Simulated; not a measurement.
# The cost of calculations on Si31C32Te

The system is a supercell of composition Si31C32Te with a charge of +1 per cell. A run at the HSE06 level (64 atoms, 1×1×1 shifted k mesh) needed 5.2 min, on 7 threads of an Arm Neoverse V2. Every run below took under ten minutes.

Cell: 64 atoms, edges of 8.714 Å, angles of 90°, 10.34 Å³ per atom. Single points with forces, populations and analysis of states, run with an electronic-structure code. Settings: a 1×1×1 shifted k mesh; spin-polarised; symmetry off. Hardware for each run: 7 threads of an Arm Neoverse V2.

| Method | Basis | Gap (eV) | Largest force (eV/Å) | Net moment (μB) | Wall time |
| --- | --- | --- | --- | --- | --- |
| r²SCAN | PAW, 500 eV | 0.24 | 0.318 | 1.00 | 60 s |
| HSE06 | PAW, 420 eV | – | 0.210 | – | 5.2 min |

No cost ratio is given, since the runs differ in settings. At one k point in this cell, the results of HSE06 may be off.

The HSE06 run was launched with `dft run in.yaml --threads 7 --pin off --max-ram 26600MiB --runs-dir r --events-out ev --progress --plain`.

Each time is the wall time of a single run on a host shared with other jobs, which makes it rough. The program was a development build of December 2026, and later builds may differ in speed. With spin, its times can include a search for a lower state. Gaps lie between the cell's highest filled and lowest empty level on the k mesh. The 1×1×1 mesh is coarse, and a denser one would cost more. Results belong to these settings; their convergence is not shown here.
